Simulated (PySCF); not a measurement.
# How long does PBE0 take for C7H7FNS?

C7H7FNS (SMILES CC#CC[n+]1csc(F)c1) has 17 atoms, and is taken here with a charge of +1 and with spin multiplicity 1. An NMR calculation at the PBE0/pcSseg-1 level (212 basis functions) needed 96 s in PySCF, on 1 thread of an Intel Xeon at 2.5 GHz. Every run below took under five minutes.

Neighbour distances include: C–S 1.69 to 1.74 Å, C–F 1.29 Å, C–N 1.32 to 1.49 Å, C–C 1.21 to 1.45 Å. TDDFT calculation with polarisability, computed with PySCF 2.14.0 (with in-house routines). Settings: def2-SVPD (266 functions); density fitting; continuum solvent, water. CAM-B3LYP (6 singlets) took 2.9 min on 1 thread of an Intel Xeon at 2.5 GHz. Result: lowest singlet excitation 5.41 eV, HOMO–LUMO gap 8.02 eV.

The geometry is the same as above. NMR calculation, run with PySCF 2.14.0 (with in-house routines). Settings: pcSseg-1 (212 functions); density fitting; continuum solvent, water. PBE0 took 96 s on 1 thread of an Intel Xeon at 2.5 GHz. Result: mean C shielding 86.8 ppm, mean H shielding 26.39 ppm, HOMO–LUMO gap 5.60 eV.

Times are wall-clock times, each measured once on a shared host, where other jobs can slow it. The results hold for the settings shown, and need not be converged.
